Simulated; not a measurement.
Sn5Si2 at 3 levels of theory: results, times and hardware

Sn5Si2 has 7 atoms, and is taken here as neutral and with spin multiplicity 3, which need not be its ground state. A run at the PBE0-D4/def2-SVP level (166 basis functions) needed 18 s, on 4 threads of an Arm Neoverse V2. Every run below took under a minute.

Neighbour distances: Sn–Sn 3.02 to 3.19 Å, Sn–Si 2.76 to 2.95 Å, Si–Si 2.47 Å. Single points, computed with an electronic-structure code. Settings: def2-SVP (166 functions); unrestricted; no search from other starts; core potential. Hardware for each run: 4 threads of an Arm Neoverse V2.

Method     Energy (hartree)  Wall time  Notes
PBE-D4     −1650.21061       7.5 s      started from an earlier run
r²SCAN-D4  −1650.81896       27 s       started from an earlier run
PBE0-D4    −1650.27537       18 s

No ratio to PBE-D4 is drawn for r²SCAN-D4 or PBE0-D4, because of different settings or a start from an earlier run.

The PBE0-D4 run was launched with:
    dft run in.yaml --threads 4 --pin off --events-out ev --progress --plain --max-ram 4787MiB

Each time is the wall time of a single run on a host shared with other jobs, which makes it rough. The times of the program are those of a development build of December 2026. Results belong to these settings; their convergence is not shown here.
